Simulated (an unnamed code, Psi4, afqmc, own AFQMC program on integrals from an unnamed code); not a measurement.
# CHN at 20 levels of theory: results, times and hardware

CHN has 3 atoms, and is taken here as neutral and with spin multiplicity 1. A run at the CCSDT(Q)/cc-pVQZ level (140 basis functions) finished in 28 s in the unnamed code, on one NVIDIA H100 GPU and 2 threads of an AMD EPYC 7R13 (Zen 3).

Neighbour distances: C–N 1.18 Å, C–H 1.07 Å. Single points, run with the unnamed code.

| Method | Basis | Energy (hartree) | Correlation energy (hartree) | HOMO–LUMO gap (eV) | Wall time | Hardware | Notes |
| --- | --- | --- | --- | --- | --- | --- | --- |
| BLYP | cc-pVQZ (140 functions) | −93.44739 | – | – | 7.5 s | 1 × NVIDIA H100 + 2 threads, AMD EPYC 7R13 (Zen 3) |  |
| PBE | cc-pVQZ (140 functions) | −93.35085 | – | 7.73 | 13 s | 1 × NVIDIA H100 + 2 threads, AMD EPYC 7R13 (Zen 3) |  |
| r²SCAN | cc-pVQZ (140 functions) | −93.40660 | – | – | 8.0 s | 1 × NVIDIA H100 + 2 threads, AMD EPYC 7R13 (Zen 3) |  |
| HF | cc-pVQZ (140 functions) | −92.90969 | – | – | 1.8 s | 1 thread, AMD EPYC 7R13 (Zen 3) | unrestricted |
| B3LYP | cc-pVQZ (140 functions) | −93.46653 | – | – | 11 s | 1 × NVIDIA H100 + 2 threads, AMD EPYC 7R13 (Zen 3) |  |
| PBE0 | cc-pVQZ (140 functions) | −93.34713 | – | 10.26 | 11 s | 1 × NVIDIA H100 + 2 threads, AMD EPYC 7R13 (Zen 3) |  |
| ωB97M-V | cc-pVQZ (140 functions) | −93.43377 | – | 14.87 | 13 s | 1 × NVIDIA H100 + 2 threads, AMD EPYC 7R13 (Zen 3) |  |
| B2PLYP | cc-pVQZ (140 functions) | −93.40212 | – | – | 12 s | 1 × NVIDIA H100 + 2 threads, AMD EPYC 7R13 (Zen 3) | 2 frozen orbitals |
| RPA@PBE | cc-pVQZ (140 functions) | −93.47182 | −0.58059 | – | 11 s | 1 × NVIDIA H100 + 2 threads, AMD EPYC 7R13 (Zen 3) | 2 frozen orbitals |
| CCSD(T) | cc-pVQZ (140 functions) | −93.30050 | −0.39081 | – | 9.5 s | 1 × NVIDIA H100 + 2 threads, AMD EPYC 7R13 (Zen 3) | 2 frozen orbitals |
| BCCD(T) | cc-pVQZ (140 functions) | −93.30056 | −0.39087 | – | 6.0 s | 1 × NVIDIA H100 + 2 threads, AMD EPYC 7R13 (Zen 3) | 2 frozen orbitals |
| CCSDT(Q) | cc-pVQZ (140 functions) | −93.30200 | −0.39231 | – | 28 s | 1 × NVIDIA H100 + 2 threads, AMD EPYC 7R13 (Zen 3) | 2 frozen orbitals |
| CCSDTQ | 6-31G* (32 functions) | −93.17972 | −0.30953 | – | 5.5 s | 1 × NVIDIA H100 + 2 threads, AMD EPYC 7R13 (Zen 3) | 2 frozen orbitals |
| full CI | STO-3G (11 functions) | −91.84520 | – | – | 0.52 s | 1 thread, AMD EPYC 7R13 (Zen 3) | 2 frozen orbitals |

No ratio to PBE/cc-pVQZ is drawn for the higher levels, because of different hardware or settings or a GPU on a shared host. CCSDT(Q)/cc-pVQZ lies 1.50 millihartree below CCSD(T)/cc-pVQZ. A busy host probably lengthened several of these runs.

Neighbour distances at the start: C–N 1.15 Å, C–H 1.07 Å. Geometry optimisations, run with the unnamed code.

| Method | Basis | Energy (hartree) | Correlation energy (hartree) | Dipole (D) | Wall time | Hardware | Notes |
| --- | --- | --- | --- | --- | --- | --- | --- |
| PBE-D4 | def2-TZVPP (76 functions) | −93.34821 | – | 2.93 | 1.8 s | 2 threads, Arm Neoverse V2 |  |
| r²SCAN-D4 | def2-TZVPP (76 functions) | −93.40474 | – | 3.02 | 2.5 s | 2 threads, Arm Neoverse V2 |  |
| B3LYP-D4 | def2-TZVPP (76 functions) | −93.46576 | – | 3.02 | 1.5 s | 2 threads, Arm Neoverse V2 |  |
| B2PLYP | def2-TZVPP (76 functions) | −93.39320 | – | – | 5.0 s | 2 threads, Arm Neoverse V2 | 2 frozen orbitals |
| MP2 | def2-TZVPP (76 functions) | −93.25592 | −0.34657 | – | 4.5 s | 1 thread, Arm Neoverse V1 | 2 frozen orbitals |
| CCSD(T) | cc-pV(T+d)Z | −93.27522 | −0.36829 | – | 11 s | 2 threads, Arm Neoverse V1 | 2 frozen orbitals |

No ratio to PBE-D4/def2-TZVPP is drawn for the higher levels, because of different hardware or settings or possibly different numbers of steps.

Another geometry was used too. Neighbour distances: C–N 1.15 Å, C–H 1.08 Å. Single point, computed with afqmc (an in-house AFQMC program). Settings: def2-TZVP (68 functions); 10 correlated electrons; integrals made beforehand. AFQMC/HF (phaseless, with the HF trial state; statistical error 0.94 millihartree) result: energy −93.27739 hartree.

Neighbour distances: C–N 1.15 Å, C–H 1.07 Å. Single points, computed with Psi4 1.11. Settings: cc-pVTZ (74 functions).

| Method | Energy (hartree) | Correlation energy (hartree) | HOMO–LUMO gap (eV) | Dipole (D) | Notes |
| --- | --- | --- | --- | --- | --- |
| PBE | −93.34368 | – | 8.23 | 2.88 | also forces |
| r²SCAN | −93.40174 | – | 8.84 | 2.99 | also forces |
| HF | −92.90896 | – | 17.41 | 3.26 |  |
| B3LYP | −93.46136 | – | 10.23 | 2.98 |  |
| B2PLYP | −93.38986 | – | – | – | 2 frozen orbitals; density fitting for correlation |
| MP2 | −93.25266 | −0.34369 | – | – | 2 frozen orbitals |
| MP3 | −93.25254 | −0.34358 | – | – | 2 frozen orbitals |
| CCSD(T) | −93.27476 | −0.36579 | – | – | 2 frozen orbitals |

MP2 gives 94 % of the correlation energy of CCSD(T).

The CCSDT(Q)/cc-pVQZ run was launched with `dft run in.yaml --threads 2 --pin off --events-out ev --progress --plain --max-ram 24576MiB --backend cuda --devices 0, --max-vram 18GiB`.

Each time is the wall time of a single run on a host shared with other jobs, which makes it rough. Other jobs may have used the GPU too. The unnamed code was a development build of December 2026, and later builds may differ in speed. Unless noted, its times include a search for a lower state from other starts. Results belong to these settings; their convergence is not shown here.
